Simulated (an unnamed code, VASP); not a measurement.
# ZnIF: results and run times by method

The system is a slab of composition ZnIF. A run at the HSE06 level (3 atoms, 6×6×1 k mesh) finished in 91 s in the unnamed code, on 4 threads of an Arm Neoverse V2.

Cell: 3 atoms, edges of 3.617, 3.617 and 29.239 Å, angles of 90°, 90° and 120°. Single points with forces, stress and bands on a path, computed with the unnamed code. Settings: no spin polarisation. Each run used 4 threads of an Arm Neoverse V2.

| Method | Basis | k mesh | Gap (eV) | Largest force (eV/Å) | Wall time | Notes |
| --- | --- | --- | --- | --- | --- | --- |
| PBE | PAW, 420 eV | 12×12×1 | 0.26 | 0.187 | 6.7 s |  |
| r²SCAN | PAW, 500 eV | 12×12×1 | 0.60 | 0.000 | 11 s |  |
| HF | PAW, 420 eV | 6×6×1 | 6.87 | 0.505 | 2.4 min | also fields on a grid |
| HSE06 | PAW, 420 eV | 6×6×1 | 1.19 | 0.022 | 91 s |  |
| PBE0 | PAW, 420 eV | 6×6×1 | 1.88 | 0.016 | 93 s |  |

No ratio to PBE is drawn for r²SCAN, HSE06 or PBE0, since the runs differ in settings.

The cell is the same as above. Single points with forces and stress, run with VASP 6.6.1. Settings: plane waves to 520 eV with PAW (F, I, Zn); no spin polarisation.

| Method | k mesh | Gap (eV) | Largest force (eV/Å) |
| --- | --- | --- | --- |
| PBE | 12×12×1 | 0.24 | 0.199 |
| r²SCAN | 12×12×1 | 0.58 | 0.019 |
| HSE06 | 6×6×1 | 1.17 | 0.021 |

From PBE to r²SCAN the gap goes from 0.24 to 0.58 eV.

The starting cell is the same as above. Relaxation of the atoms and part of the cell, run with the unnamed code. Settings: plane waves to 420 eV with PAW; a 6×6×1 k mesh; no spin polarisation. HSE06 took 4.4 min on 4 threads of an Arm Neoverse V2. Result: gap 1.19 eV.

Another structure of this composition, at the start: 3 atoms, edges of 3.652, 3.652 and 29.239 Å, angles of 90°, 90° and 120°. Relaxations of the atoms and part of the cell, run with the unnamed code. Further output: fields on a grid. Settings: a 12×12×1 k mesh; no spin polarisation. Each run used 4 threads of an Arm Neoverse V2.

| Method | Basis | Gap (eV) | Wall time |
| --- | --- | --- | --- |
| LDA | PAW, 420 eV | none | 35 s |
| r²SCAN | PAW, 500 eV | 0.60 | 45 s |

No cost ratio is given, since the runs differ in settings.

The HSE06 (unnamed code, single point) run was launched with `dft run input.yaml --threads 4 --pin off --max-ram 5529MiB --backend cpu --events-out ev --progress --plain --runs-dir out`.

Each time is the wall time of a single run on a host shared with other jobs, which makes it rough. The unnamed code was a development build of December 2026, and later builds may differ in speed. Gaps lie between the cell's highest filled and lowest empty level on the k mesh. Results belong to these settings; their convergence is not shown here.
